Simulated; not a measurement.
# B31SnN32: results and run times by method

The system is a supercell of composition B31SnN32 with a charge of +1 per cell. A run at the HSE06 level (64 atoms, 1×1×1 shifted k mesh) took 16 s, on one NVIDIA GB300 GPU and 8 threads of an Arm Neoverse V2. Every run below took under a minute.

Cell: 64 atoms, edges of 7.212 Å, angles of 90°, 5.86 Å³ per atom. Single point with forces, populations and analysis of states, computed with an electronic-structure code. Settings: plane waves to 420 eV with PAW; a 1×1×1 shifted k mesh; no spin polarisation; symmetry off. HSE06 took 16 s on one NVIDIA GB300 GPU and 8 threads of an Arm Neoverse V2. Result: gap 7.13 eV, largest force 0.368 eV/Å.

Starting cell: 64 atoms, edges of 7.212 Å, angles of 90°, 5.86 Å³ per atom. Its atoms' positions may differ from those above. Relaxation of the atoms, computed with an electronic-structure code. Further output: populations. Settings: plane waves to 420 eV with PAW; a 1×1×1 shifted k mesh; no spin polarisation; symmetry off. PBEsol took 10 s on one NVIDIA GB300 GPU and 8 threads of an Arm Neoverse V2. Result: gap 5.53 eV.

The HSE06 run was launched with `dft run in.yaml --threads 8 --pin off --max-ram 118750MiB --runs-dir r --events-out ev --progress --plain --backend cuda --devices 0,`.

Each time is the wall time of a single run on a host shared with other jobs, which makes it rough. Other jobs may have used the GPU too. The program was a development build of December 2026, and later builds may differ in speed. Gaps lie between the cell's highest filled and lowest empty level on the k mesh. The 1×1×1 mesh is coarse, and a denser one would cost more. Results belong to these settings; their convergence is not shown here.
